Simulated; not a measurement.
# C4H11F3InN: results and run times by method

C4H11F3InN has 20 atoms, and is taken here with a charge of +1 and with spin multiplicity 2. A run at the B3LYP-D4/def2-TZVP level (364 basis functions) needed 46 s, on 4 threads of an Arm Neoverse V1, building on an earlier run. Every run below took under a minute.

Neighbour distances include: In–F 1.97 Å, In–N 2.26 Å, C–N 1.47 to 1.49 Å, C–C 1.52 Å. Single points, computed with an electronic-structure code. Settings: def2-TZVP (364 functions); unrestricted; no search from other starts; core potential. Each run used 4 threads of an Arm Neoverse V1.

| Method | Energy (hartree) | Wall time | Notes |
| --- | --- | --- | --- |
| PBE-D4 | −702.86964 | 21 s | started from an earlier run |
| B3LYP-D4 | −703.50960 | 46 s | started from an earlier run |
| PBE0-D4 | −702.87316 | 50 s |  |

No ratio to PBE-D4 is drawn for B3LYP-D4 or PBE0-D4, because of different settings or a start from an earlier run.

The B3LYP-D4 run was launched with `dft run in.yaml --threads 4 --pin off --events-out ev --progress --plain --max-ram 6963MiB`.

Times are wall-clock times, each measured once on a host shared with other jobs, which makes it rough. The program was a development build of December 2026, and later builds may differ in speed. Results belong to these settings; their convergence is not shown here.
